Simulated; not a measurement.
# Timings for AlN2H6SF: PBE and PBE0

AlN2H6SF has 11 atoms, and is taken here as neutral and with spin multiplicity 1. A geometry optimisation at the PBE0/def2-SVP level (108 basis functions) needed 49 s, on 2 threads of an Arm Neoverse V2. Every run below took under a minute.

Neighbour distances at the start: Al–F 1.69 Å, Al–N 1.77 Å, S–H 1.35 to 1.38 Å, N–H 1.01 to 1.02 Å. No bond of normal length joins AlN2H4F and H2S, which come within 2.12 Å. Geometry optimisation, run with an electronic-structure code. Settings: def2-SVP (108 functions). PBE0 took 49 s on 2 threads of an Arm Neoverse V2. Result: energy −852.89184 hartree, dipole 2.20 D.

Neighbour distances at the start: Al–F 1.74 Å, Al–N 1.77 Å, S–H 1.36 Å, N–H 1.02 Å. No bond of normal length joins AlN2H4F and H2S, which come within 2.18 Å. Geometry optimisation, computed with an electronic-structure code. Settings: def2-SVP (108 functions). PBE-D4 took 35 s on 2 threads of an AMD EPYC 9R45 (Zen 5). Result: energy −852.87577 hartree, dipole 4.90 D.

The PBE0 run was launched with `dft run input.yaml --threads 2 --pin off --max-ram 3072MiB --backend cpu --events-out ev --progress --plain --runs-dir out`.

Each time is the wall time of a single run on a shared host, where other jobs can slow it. The program was a development build of December 2026, and later builds may differ in speed. Unless noted, its times include a search for a lower state from other starts. The results hold for the settings shown, and need not be converged.
